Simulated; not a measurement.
# C2H6GaI: results and run times by method

C2H6GaI has 10 atoms, and is taken here with a charge of −1 and with spin multiplicity 2. A run at the PBE-QIDH/def2-SVP level (116 basis functions) needed 14 s, on 4 threads of an Arm Neoverse V1. Every run below took under five minutes.

Neighbour distances: Ga–I 2.52 Å, Ga–C 1.96 Å, C–H 1.09 Å. Single point, computed with an electronic-structure code. Settings: ANO-RCC-VTZP (255 functions); restricted open-shell. r²SCANh-D3(BJ)-ATM took 3.7 min on 4 threads of an Arm Neoverse V1. Result: energy −9139.36264 hartree.

Another geometry was used too. Neighbour distances: Ga–I 2.74 Å, Ga–C 1.81 to 2.01 Å, C–H 1.01 to 1.24 Å. The geometry need not be a minimum. Single point with forces, computed with an electronic-structure code. Settings: def2-SVP (116 functions); unrestricted; core potential. PBE-QIDH (15 frozen orbitals) took 14 s on 4 threads of an Arm Neoverse V1. Result: energy −2301.08345 hartree.

The PBE-QIDH/def2-SVP run was launched with `dft run in.yaml --threads 4 --pin off --events-out ev --progress --plain --max-ram 10444MiB`.

Times are wall-clock times, each measured once on a shared host, where other jobs can slow it. The program was a development build of December 2026, and later builds may differ in speed. Unless noted, its times include a search for a lower state from other starts. The results hold for the settings shown, and need not be converged.
